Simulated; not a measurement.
# Timings for Zn16Se15S: PBE, HSE06 and more

The system is a supercell of composition Zn16Se15S with a charge of −1 per cell. A run at the HSE06 level (32 atoms, 1×1×1 shifted k mesh) needed 11 min, on 8 threads of an Arm Neoverse N1, building on an earlier run.

Cell: 32 atoms, edges of 9.812 Å, angles of 109.5°, 22.72 Å³ per atom. Single points with forces, run with an electronic-structure code. Settings: a 1×1×1 shifted k mesh; spin-polarised; total moment held. Each run used 8 threads of an Arm Neoverse N1.

| Method | Basis | Gap (eV) | Largest force (eV/Å) | Net moment (μB) | Wall time | Notes |
| --- | --- | --- | --- | --- | --- | --- |
| PBE | PAW (an earlier set), 550 eV | 0.08 | 0.012 | 1.00 | 43 s |  |
| r²SCAN | PAW (an earlier set), 500 eV | 0.10 | 0.030 | 1.00 | 55 s |  |
| HSE06 | PAW (an earlier set), 420 eV | – | 0.035 | – | 11 min | started from an earlier run; also populations, field gradients and analysis of states |

No ratio to PBE is drawn for r²SCAN or HSE06, since the runs differ in settings. At one k point in this cell, the results of HSE06 may be off.

The HSE06 run was launched with `dft run input.yaml --threads 8 --pin off --max-ram 19783MiB --backend cpu --events-out ev --progress --plain --runs-dir out`.

Each time is the wall time of a single run on a host shared with other jobs, which makes it rough. The times of the program are those of a development build of December 2026. With spin, its times can include a search for a lower state. Gaps lie between the cell's highest filled and lowest empty level on the k mesh. The 1×1×1 mesh is coarse, and a denser one would cost more. Results belong to these settings; their convergence is not shown here.
